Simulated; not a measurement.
# The cost of calculations on C11H20N4

C11H20N4 has 35 atoms, and is taken here with a charge of +1 and with spin multiplicity 2. A run at the PBE0-D4/def2-TZVP level (585 basis functions) finished in 14 s, on one NVIDIA H100 GPU and 2 threads of an AMD EPYC 7R13 (Zen 3).

Neighbour distances: C–N 1.19 to 1.54 Å, C–C 1.52 to 1.54 Å, C–H 1.10 to 1.11 Å. No bond of normal length joins C9H20N and C2N3, which come within 2.18 Å. Single points, computed with an electronic-structure code. Settings: def2-TZVP (585 functions); unrestricted; no search from other starts; density fitting. Each one ran with one NVIDIA H100 GPU and 2 threads of an AMD EPYC 7R13 (Zen 3).
- PBE-D4 (started from an earlier run): 9.5 s; energy −649.30401 hartree
- B97M-V (started from an earlier run): 18 s; energy −650.08824 hartree
- PBE0-D4: 14 s; energy −649.35367 hartree

No ratio to PBE-D4 is drawn for B97M-V or PBE0-D4, because of different settings or a start from an earlier run.

The PBE0-D4 run was launched with `dft run in.yaml --threads 2 --pin off --events-out ev --progress --plain --max-ram 22528MiB --backend cuda --devices 0, --max-vram 18GiB`.

Times are wall-clock times, each measured once on a shared host, where other jobs can slow it. Other jobs may have used the GPU too. The times of the program are those of a development build of December 2026. Results belong to these settings; their convergence is not shown here.
